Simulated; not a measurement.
# Timings for CH4GeSi: PBE, CCSD(T) and more

CH4GeSi has 7 atoms, and is taken here as neutral and with spin multiplicity 1. A run at the CCSD(T)/def2-TZVPP level (177 basis functions) needed 63 s, on 2 threads of an Arm Neoverse V1. Every run below took under five minutes.

Neighbour distances: Ge–Si 2.23 Å, Ge–C 1.96 Å, Ge–H 1.54 Å, C–H 1.09 Å. Single points, run with an electronic-structure code. Settings: def2-TZVPP (177 functions). Each one ran with 2 threads of an Arm Neoverse V1.

| Method | Energy (hartree) | Correlation energy (hartree) | HOMO–LUMO gap (eV) | Wall time | Notes |
| --- | --- | --- | --- | --- | --- |
| PBE-D4 | −2406.43131 | – | – | 3.1 s |  |
| r²SCAN-D4 | −2406.88027 | – | – | 7.5 s |  |
| B3LYP-D4 | −2407.02571 | – | – | 3.7 s |  |
| PBE0-D4 | −2406.51367 | – | 2.30 | 3.8 s |  |
| ωB97M-V | −2406.77991 | – | – | 13 s |  |
| CCSD(T) | −2405.01119 | −0.58228 | – | 63 s | 15 frozen orbitals |

On like hardware and at like settings, r²SCAN-D4 took about 2.4 times as long as PBE-D4, ωB97M-V about 4.2 times and CCSD(T) about 20 times.

The CCSD(T) run was launched with `dft run in.yaml --threads 2 --pin off --events-out ev --progress --plain --max-ram 4352MiB`.

Each time is the wall time of a single run on a host shared with other jobs, which makes it rough. The times of the program are those of a development build of December 2026. Unless noted, its times include a search for a lower state from other starts. Results belong to these settings; their convergence is not shown here.
